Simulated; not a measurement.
C2H11AlOSi: results and run times by method

C2H11AlOSi has 16 atoms, and is taken here as neutral and with spin multiplicity 1. A run at the CCSD(T)/def2-TZVPP level (331 basis functions) took 3.6 min, on 8 threads of an Arm Neoverse V2. Every run below took under five minutes.

Neighbour distances include: Al–Si 2.46 Å, Al–O 1.71 Å, Al–C 1.94 Å, Si–H 1.49 Å. No bond of normal length joins CH7AlOSi and CH4, which come within 2.70 Å. The geometry need not be a minimum. Single points, run with an electronic-structure code. Each run used 8 threads of an Arm Neoverse V2.

Method     Basis                       Energy (hartree)  Correlation energy (hartree)  HOMO–LUMO gap (eV)  Wall time  Notes
LDA        def2-TZVPP (331 functions)  −686.54042        –                             –                   1.1 s
PBE-D4     def2-TZVPP (331 functions)  −689.63233        –                             –                   1.7 s
B97M-V     def2-TZVPP (331 functions)  −689.96943        –                             –                   6.5 s
r²SCAN-D4  def2-TZVPP (331 functions)  −689.97899        –                             –                   3.2 s
HF         STO-3G (44 functions)       −679.71573        –                             –                   0.15 s
B3LYP-D4   def2-TZVPP (331 functions)  −690.19891        –                             –                   2.1 s
PBE0-D4    def2-TZVPP (331 functions)  −689.70475        –                             6.49                2.5 s
ωB97M-V    def2-TZVPP (331 functions)  −689.98807        –                             –                   6.5 s
B2PLYP     def2-TZVPP (331 functions)  −689.74924        –                             –                   4.3 s      13 frozen orbitals
MP2        def2-QZVPP (641 functions)  −688.91371        −0.89156                      –                   21 s       13 frozen orbitals
RPA@PBE    def2-TZVPP (331 functions)  −689.39325        −1.45708                      –                   6.5 s      13 frozen orbitals
CCSD(T)    def2-TZVPP (331 functions)  −688.92930        −0.93127                      –                   3.6 min    13 frozen orbitals

At the same numerical settings on the same kind of machine, B2PLYP/def2-TZVPP took about 2.5 times as long as PBE-D4/def2-TZVPP, RPA@PBE/def2-TZVPP about 3.8 times and CCSD(T)/def2-TZVPP about 130 times. No ratio to PBE-D4/def2-TZVPP is drawn for MP2/def2-QZVPP, since the runs differ in settings.

The CCSD(T)/def2-TZVPP run was launched with:
    dft run in.yaml --threads 8 --pin off --events-out ev --progress --plain --max-ram 19148MiB

Each time is the wall time of a single run on a host shared with other jobs, which makes it rough. The program was a development build of December 2026, and later builds may differ in speed. Unless noted, its times include a search for a lower state from other starts. Results belong to these settings; their convergence is not shown here.
